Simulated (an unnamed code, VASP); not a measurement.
# Timings for PdGe2S3: r²SCAN

The system is a crystal of composition PdGe2S3. A relaxation of cell and atoms at the r²SCAN+rVV10 level (6 atoms, 8×8×4 k mesh) needed 12 min in the unnamed code, on 2 threads of an Arm Neoverse V2.

Starting cell: 6 atoms, space group Cm, edges of 6.007, 6.007 and 7.752 Å, angles of 129.2°, 129.2° and 35.3°, 20.16 Å³ per atom. Relaxation of cell and atoms, computed with the unnamed code. Settings: plane waves to 500 eV with PAW; an 8×8×4 k mesh; no spin polarisation. r²SCAN+rVV10 took 12 min on 2 threads of an Arm Neoverse V2. Result: relaxed volume 21.09 Å³/atom, no gap.

The cell is the same as at the start above. Single point with forces and stress, run with VASP 6.6.1. Settings: plane waves to 500 eV with PAW (Ge_d, Pd, S); a 6×6×4 k mesh; no spin polarisation; PBEsol. Result: no gap, pressure −0.1 GPa, largest force 0.086 eV/Å.

The r²SCAN+rVV10 run was launched with `dft run input.yaml --threads 2 --pin off --max-ram 2211MiB --backend cpu --events-out ev --progress --plain --runs-dir out`.

Times are wall-clock times, each measured once on a host shared with other jobs, which makes it rough. The times of the unnamed code are those of a development build of December 2026. The results hold for the settings shown, and need not be converged.
